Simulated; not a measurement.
# The cost of calculations on C4H3B

C4H3B has 8 atoms, and is taken here as neutral and with spin multiplicity 1. A run at the CCSD(T)/def2-TZVPP level (197 basis functions) took 58 s, on 2 threads of an Arm Neoverse V1. Every run below took under a minute.

Neighbour distances: C–C 1.32 to 1.56 Å, B–C 1.46 to 1.55 Å, C–H 1.08 to 1.09 Å. Single points, run with an electronic-structure code. Settings: def2-TZVPP (197 functions). Hardware for each run: 2 threads of an Arm Neoverse V1.

| Method | Energy (hartree) | Correlation energy (hartree) | HOMO–LUMO gap (eV) | Wall time | Notes |
| --- | --- | --- | --- | --- | --- |
| PBE-D4 | −178.70091 | – | – | 2.2 s |  |
| r²SCAN-D4 | −178.82678 | – | – | 4.4 s |  |
| B3LYP-D4 | −178.94881 | – | – | 2.7 s |  |
| PBE0-D4 | −178.71209 | – | 5.37 | 2.7 s |  |
| ωB97M-V | −178.86391 | – | – | 8.5 s |  |
| CCSD(T) | −178.51588 | −0.76448 | – | 58 s | 5 frozen orbitals |

With matching settings and hardware, r²SCAN-D4 took about 2.0 times as long as PBE-D4, ωB97M-V about 3.9 times and CCSD(T) about 27 times.

The CCSD(T) run was launched with `dft run in.yaml --threads 2 --pin off --events-out ev --progress --plain --max-ram 4352MiB`.

Times are wall-clock times, each measured once on a host shared with other jobs, which makes it rough. The times of the program are those of a development build of December 2026. Unless noted, its times include a search for a lower state from other starts. Results belong to these settings; their convergence is not shown here.
